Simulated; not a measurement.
Timings for CH3MgS: PBE, CCSD(T) and more

CH3MgS has 6 atoms, and is taken here with a charge of +1 and with spin multiplicity 1. A run at the CCSD(T)/def2-TZVPP level (147 basis functions) finished in 23 s, on 2 threads of an Arm Neoverse V1. Every run below took under a minute.

Neighbour distances: C–S 1.75 Å, Mg–C 2.18 Å, S–H 1.34 Å, C–H 1.09 Å. Single points, computed with an electronic-structure code. Settings: def2-TZVPP (147 functions). Each one ran with 2 threads of an Arm Neoverse V1.

Method     Energy (hartree)  Correlation energy (hartree)  HOMO–LUMO gap (eV)  Wall time  Notes
PBE-D4     −637.58202        –                             –                   1.9 s
r²SCAN-D4  −637.84204        –                             –                   4.3 s
B3LYP-D4   −637.97132        –                             –                   2.4 s
PBE0-D4    −637.63044        –                             2.68                2.1 s
ωB97M-V    −637.85901        –                             –                   8.0 s
CCSD(T)    −637.09934        −0.59714                      –                   23 s       7 frozen orbitals

With matching settings and hardware, r²SCAN-D4 took about 2.3 times as long as PBE-D4, ωB97M-V about 4.3 times and CCSD(T) about 12 times.

The CCSD(T) run was launched with:
    dft run in.yaml --threads 2 --pin off --events-out ev --progress --plain --max-ram 4352MiB

Each time is the wall time of a single run on a shared host, where other jobs can slow it. The times of the program are those of a development build of December 2026. Unless noted, its times include a search for a lower state from other starts. Results belong to these settings; their convergence is not shown here.
